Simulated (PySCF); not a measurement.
# The cost of calculations on C4H9ClO2

C4H9ClO2 (SMILES COC(CCl)OC) has 16 atoms, and is taken here as neutral and with spin multiplicity 1. An NMR calculation at the PBE0/pcSseg-1 level (171 basis functions) took 22 s in PySCF, on 1 thread of an Arm Neoverse V1.

Neighbour distances: C–Cl 1.77 Å, C–O 1.40 to 1.41 Å, C–C 1.53 Å, C–H 1.09 to 1.11 Å. NMR calculations with field gradients, computed with PySCF 2.14.0 (with in-house routines). Settings: density fitting. Each one ran with 1 thread of an Arm Neoverse V1.
- B97-D (6-311+G(2d,p), 251 functions; also fields on a grid): 67 s; mean C shielding 112.9 ppm, mean H shielding 28.17 ppm, HOMO–LUMO gap 5.81 eV
- PBE0 (pcSseg-1, 171 functions): 22 s; mean C shielding 115.6 ppm, mean H shielding 28.00 ppm, HOMO–LUMO gap 8.74 eV

No cost ratio is given, since the runs differ in settings.

Each time is the wall time of a single run on a shared host, where other jobs can slow it. The results hold for the settings shown, and need not be converged.
